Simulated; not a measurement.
C7H9Cl3Ti: results and run times by method

C7H9Cl3Ti has 20 atoms, and is taken here as neutral and with spin multiplicity 1. A run at the MP2/def2-SVP level (228 basis functions) needed 3.6 s, on 6 threads of an Intel Xeon 6975P-C (Granite Rapids), building on an earlier run.

Neighbour distances: Ti–Cl 2.22 Å, Ti–C 2.35 Å, C–C 1.42 to 1.49 Å, C–H 1.09 to 1.10 Å. Single points, run with an electronic-structure code. Settings: no search from other starts. Each run used 6 threads of an Intel Xeon 6975P-C (Granite Rapids).

Method     Basis                      Energy (hartree)  Correlation energy (hartree)  HOMO–LUMO gap (eV)  Dipole (D)  Wall time  Notes
PBE-D4     def2-TZVP (427 functions)  −2501.51096       –                             2.76                –           4.3 s      started from an earlier run
r²SCAN-D4  def2-TZVP (427 functions)  −2502.36425       –                             3.01                –           7.0 s      started from an earlier run
HF         6-31G (147 functions)      −2497.15405       –                             10.98               –           1.7 s
B3LYP-D4   def2-TZVP (427 functions)  −2502.71717       –                             4.29                –           11 s       started from an earlier run
PBE0-D4    def2-TZVP (427 functions)  −2501.65611       –                             4.74                5.02        17 s       started from an earlier run; also forces
PBE-QIDH   def2-TZVP (427 functions)  −2501.21418       –                             –                   –           17 s       27 frozen orbitals; started from an earlier run
MP2        def2-SVP (228 functions)   −2498.39306       −1.70868                      –                   –           3.6 s      27 frozen orbitals; started from an earlier run

No ratio to PBE-D4/def2-TZVP is drawn for the higher levels, because of different settings or a start from an earlier run.

The MP2/def2-SVP run was launched with:
    dft run in.yaml --threads 6 --pin off --events-out ev --progress --plain --max-ram 7833MiB

Each time is the wall time of a single run on a shared host, where other jobs can slow it. The program was a development build of December 2026, and later builds may differ in speed. The results hold for the settings shown, and need not be converged.
